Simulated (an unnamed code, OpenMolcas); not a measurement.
The cost of calculations on CH4BCl

CH4BCl (SMILES BCCl) has 7 atoms, and is taken here as neutral and with spin multiplicity 1. A run at the CCSD(T)/def2-TZVPP level (160 basis functions) needed 17 s in the unnamed code, on 2 threads of an Arm Neoverse V1.

Neighbour distances: C–Cl 1.78 Å, B–C 1.55 Å, C–H 1.10 Å, B–H 1.19 to 1.20 Å. Single points, run with the unnamed code. Each run used 2 threads of an Arm Neoverse V1.

Method     Basis                       Energy (hartree)  Correlation energy (hartree)  HOMO–LUMO gap (eV)  Dipole (D)  Wall time  Notes
LDA        def2-TZVPP (160 functions)  −523.39469        –                             3.80                –           0.85 s
BLYP-D4    def2-TZVPP (160 functions)  −525.53547        –                             3.96                –           1.4 s
B97M-V     def2-TZVPP (160 functions)  −525.46078        –                             4.71                –           6.5 s
r²SCAN-D4  def2-TZVPP (160 functions)  −525.49339        –                             4.69                1.87        3.2 s      also forces
BHLYP-D4   def2-TZVPP (160 functions)  −525.53796        –                             8.74                –           1.9 s
HSE06-D4   def2-TZVPP (160 functions)  −525.31986        –                             5.62                –           2.0 s
PBE0-D4    def2-TZVPP (160 functions)  −525.33252        –                             6.41                –           1.8 s
B2PLYP     def2-TZVPP (160 functions)  −525.37282        –                             –                   –           2.8 s      7 frozen orbitals
MP2        def2-QZVPP (304 functions)  −524.91210        −0.50162                      –                   –           8.5 s      7 frozen orbitals
RPA@PBE    def2-TZVPP (160 functions)  −525.17381        −0.80935                      –                   –           2.7 s      7 frozen orbitals
CCSD(T)    def2-TZVPP (160 functions)  −524.92063        −0.52620                      –                   –           17 s       7 frozen orbitals

On like hardware and at like settings, B2PLYP/def2-TZVPP took about 1.9 times as long as BLYP-D4/def2-TZVPP, RPA@PBE/def2-TZVPP about 1.9 times and CCSD(T)/def2-TZVPP about 12 times. No ratio to BLYP-D4/def2-TZVPP is drawn for r²SCAN-D4/def2-TZVPP or MP2/def2-QZVPP, since the runs differ in settings.

Another geometry was used too. Neighbour distances: C–Cl 1.80 Å, B–C 1.56 Å, C–H 1.09 Å, B–H 1.16 to 1.17 Å. Single points, run with OpenMolcas 26.06. Hardware for each run: 1 thread of an Arm Neoverse V2.

Method  Basis                    Energy (hartree)  Correlation energy (hartree)  HOMO–LUMO gap (eV)  Dipole (D)  Notes
TPSS    pcseg-2 (150 functions)  −525.61689        –                             4.26                2.00        also forces
HF      def2-SVP (66 functions)  −524.16138        –                             13.33               2.15        also forces
PBE0    def2-SVP (66 functions)  −525.09396        –                             6.22                1.90        also forces
CCSD    cc-pVDZ (66 functions)   −524.76611        −0.40110                      –                   –           7 frozen orbitals

The CCSD(T)/def2-TZVPP run was launched with:
    dft run in.yaml --threads 2 --pin off --events-out ev --progress --plain --max-ram 4352MiB

Each time is the wall time of a single run on a shared host, where other jobs can slow it. The unnamed code was a development build of December 2026, and later builds may differ in speed. Unless noted, its times include a search for a lower state from other starts. The results hold for the settings shown, and need not be converged.
